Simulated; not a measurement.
# The cost of calculations on CH3MgP

CH3MgP (SMILES [CH-]1[Mg][PH2+]1) has 6 atoms, and is taken here as neutral and with spin multiplicity 1. A run at the r²SCAN-D4/def2-SVP level (65 basis functions) took 1.4 s, on 2 threads of an Arm Neoverse V1. Every run below took under ten seconds.

Neighbour distances include: Mg–P 2.78 Å, C–P 1.80 Å, Mg–C 2.05 Å, P–H 1.39 to 1.41 Å. Single points, run with an electronic-structure code. Each run used 2 threads of an Arm Neoverse V1.
- r²SCAN-D4 (def2-SVP, 65 functions; no search from other starts): 1.4 s; energy −580.91225 hartree
- HF (STO-3G, 26 functions): 0.10 s; energy −572.96101 hartree

No cost ratio is given, since the runs differ in settings.

The r²SCAN-D4/def2-SVP run was launched with `dft run input.yaml --threads 2 --pin off --max-ram 4350MiB --events-out events.jsonl --progress --plain --runs-dir runs`.

Times are wall-clock times, each measured once on a host shared with other jobs, which makes it rough. The program was a development build of December 2026, and later builds may differ in speed. Unless noted, its times include a search for a lower state from other starts. The results hold for the settings shown, and need not be converged.
